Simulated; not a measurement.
# How long does CCSDT(Q) take for GeN2?

GeN2 has 3 atoms, and is taken here with a charge of +1 and with spin multiplicity 2. A run at the CCSDT(Q)/cc-pVTZ level (103 basis functions) took 30 s, on one NVIDIA H100 GPU and 2 threads of an AMD EPYC 7R13 (Zen 3).

Neighbour distances: Ge–N 1.93 Å, N–N 1.12 Å. Single points, computed with an electronic-structure code.

| Method | Basis | Energy (hartree) | Correlation energy (hartree) | Wall time | Hardware | Notes |
| --- | --- | --- | --- | --- | --- | --- |
| PBE | cc-pVTZ (103 functions) | −2185.82250 | – | 2.7 s | 1 × NVIDIA H100 + 2 threads, AMD EPYC 7R13 (Zen 3) | unrestricted |
| r²SCAN | cc-pVTZ (103 functions) | −2186.17819 | – | 2.5 s | 1 × NVIDIA H100 + 2 threads, AMD EPYC 7R13 (Zen 3) | unrestricted; also forces |
| HF | cc-pVTZ (103 functions) | −2184.05842 | – | 7.0 s | 1 thread, AMD EPYC 7R13 (Zen 3) | unrestricted |
| B3LYP | cc-pVTZ (103 functions) | −2186.29734 | – | 2.4 s | 1 × NVIDIA H100 + 2 threads, AMD EPYC 7R13 (Zen 3) | unrestricted |
| BHLYP | cc-pVTZ (103 functions) | −2186.17072 | – | 2.3 s | 1 × NVIDIA H100 + 2 threads, AMD EPYC 7R13 (Zen 3) | unrestricted |
| ωB97M-V | cc-pVTZ (103 functions) | −2186.11671 | – | 7.0 s | 1 × NVIDIA H100 + 2 threads, AMD EPYC 7R13 (Zen 3) | unrestricted; also forces |
| B2PLYP | cc-pVTZ (103 functions) | −2185.77018 | – | 4.4 s | 1 × NVIDIA H100 + 2 threads, AMD EPYC 7R13 (Zen 3) | 16 frozen orbitals; unrestricted |
| MP2 | cc-pVDZ (55 functions) | −2184.33137 | −0.38026 | 3.5 s | 1 thread, Arm Neoverse V2 | 11 frozen orbitals; restricted open-shell; also forces |
| RPA@PBE | cc-pVTZ (103 functions) | −2184.70257 | −0.69213 | 3.3 s | 1 × NVIDIA H100 + 2 threads, AMD EPYC 7R13 (Zen 3) | 16 frozen orbitals; unrestricted |
| CCSD(T) | def2-SVP (60 functions) | −2184.01096 | −0.38749 | 5.5 s | 1 thread, Arm Neoverse V2 | 16 frozen orbitals; unrestricted |
| CCSDT(Q) | cc-pVTZ (103 functions) | −2184.52234 | −0.46389 | 30 s | 1 × NVIDIA H100 + 2 threads, AMD EPYC 7R13 (Zen 3) | 16 frozen orbitals; unrestricted |

No ratio to PBE/cc-pVTZ is drawn for the higher levels, because of different hardware or settings or searches for a lower state.

The CCSDT(Q)/cc-pVTZ run was launched with `dft run in.yaml --threads 2 --pin off --events-out ev --progress --plain --max-ram 24576MiB --backend cuda --devices 0, --max-vram 18GiB`.

Each time is the wall time of a single run on a shared host, where other jobs can slow it. Other jobs may have used the GPU too. The times of the program are those of a development build of December 2026. Unless noted, its times include a search for a lower state from other starts. Results belong to these settings; their convergence is not shown here.
